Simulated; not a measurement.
# How long does CCSD(T) take for MgH5O2Cl?

MgH5O2Cl has 9 atoms, and is taken here as neutral and with spin multiplicity 1. A run at the CCSD(T)/def2-TZVPP level (206 basis functions) needed 84 s, on 4 threads of an Arm Neoverse V1. Every run below took under five minutes.

Neighbour distances: Mg–Cl 2.21 Å, Mg–O 2.01 Å, Mg–H 1.74 Å, O–H 0.96 to 1.00 Å. No bond of normal length joins MgH3OCl and H2O, which come within 1.65 Å. The geometry need not be a minimum. Single points, computed with an electronic-structure code. Each run used 4 threads of an Arm Neoverse V1.

| Method | Basis | Energy (hartree) | Correlation energy (hartree) | HOMO–LUMO gap (eV) | Wall time | Notes |
| --- | --- | --- | --- | --- | --- | --- |
| BLYP-D4 | def2-TZVPP (206 functions) | −813.90970 | – | – | 1.4 s |  |
| PBE-D4 | def2-TZVPP (206 functions) | −813.45330 | – | – | 1.3 s |  |
| B97M-V | def2-TZVPP (206 functions) | −813.72421 | – | – | 6.0 s |  |
| r²SCAN-D4 | def2-TZVPP (206 functions) | −813.80034 | – | – | 2.7 s |  |
| HF | STO-3G (33 functions) | −802.36612 | – | – | 0.10 s |  |
| B3LYP-D4 | def2-TZVPP (206 functions) | −813.98418 | – | – | 1.8 s |  |
| PBE0-D4 | def2-TZVPP (206 functions) | −813.51227 | – | 7.46 | 1.9 s |  |
| ωB97M-V | def2-TZVPP (206 functions) | −813.83745 | – | – | 6.0 s |  |
| B2PLYP | def2-TZVPP (206 functions) | −813.63640 | – | – | 3.2 s | 8 frozen orbitals |
| MP2 | def2-QZVPP (397 functions) | −812.99927 | −1.03117 | – | 11 s | 8 frozen orbitals |
| RPA@PBE | def2-TZVPP (206 functions) | −813.35333 | −1.45638 | – | 3.4 s | 8 frozen orbitals |
| CCSD(T) | def2-TZVPP (206 functions) | −812.93036 | −0.99192 | – | 84 s | 8 frozen orbitals |

On like hardware and at like settings, B2PLYP/def2-TZVPP took about 2.5 times as long as PBE-D4/def2-TZVPP, RPA@PBE/def2-TZVPP about 2.6 times and CCSD(T)/def2-TZVPP about 65 times. No ratio to PBE-D4/def2-TZVPP is drawn for MP2/def2-QZVPP, since the runs differ in settings.

The CCSD(T)/def2-TZVPP run was launched with `dft run in.yaml --threads 4 --pin off --events-out ev --progress --plain --max-ram 9574MiB`.

Times are wall-clock times, each measured once on a host shared with other jobs, which makes it rough. The program was a development build of December 2026, and later builds may differ in speed. Unless noted, its times include a search for a lower state from other starts. The results hold for the settings shown, and need not be converged.
